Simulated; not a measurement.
# Timings for CH6NSi: PBE, CCSD(T) and more

CH6NSi has 9 atoms, and is taken here with a charge of −1 and with spin multiplicity 1. A run at the CCSD(T)/def2-TZVPPD level (224 basis functions) took 95 s, on 2 threads of an Arm Neoverse V1.

Neighbour distances include: Si–C 1.77 Å, C–N 1.46 Å, Si–H 1.51 to 1.55 Å, N–H 1.01 to 1.02 Å. Single points, computed with an electronic-structure code. Settings: def2-TZVPPD (224 functions). Hardware for each run: 2 threads of an Arm Neoverse V1.

| Method | Energy (hartree) | Correlation energy (hartree) | HOMO–LUMO gap (eV) | Wall time | Notes |
| --- | --- | --- | --- | --- | --- |
| PBE-D4 | −385.68525 | – | – | 3.0 s |  |
| r²SCAN-D4 | −385.86949 | – | – | 6.5 s |  |
| B3LYP-D4 | −385.99746 | – | – | 4.4 s |  |
| PBE0-D4 | −385.72060 | – | 3.34 | 4.0 s |  |
| ωB97M-V | −385.87957 | – | – | 15 s |  |
| CCSD(T) | −385.31157 | −0.60535 | – | 95 s | 7 frozen orbitals |

With matching settings and hardware, r²SCAN-D4 took about 2.2 times as long as PBE-D4, ωB97M-V about 4.9 times and CCSD(T) about 32 times. The highest filled level lies above zero in at least one run, where the extra charge is then held only by the finite basis.

The CCSD(T) run was launched with `dft run in.yaml --threads 2 --pin off --events-out ev --progress --plain --max-ram 4352MiB`.

Each time is the wall time of a single run on a host shared with other jobs, which makes it rough. The program was a development build of December 2026, and later builds may differ in speed. Unless noted, its times include a search for a lower state from other starts. The results hold for the settings shown, and need not be converged.
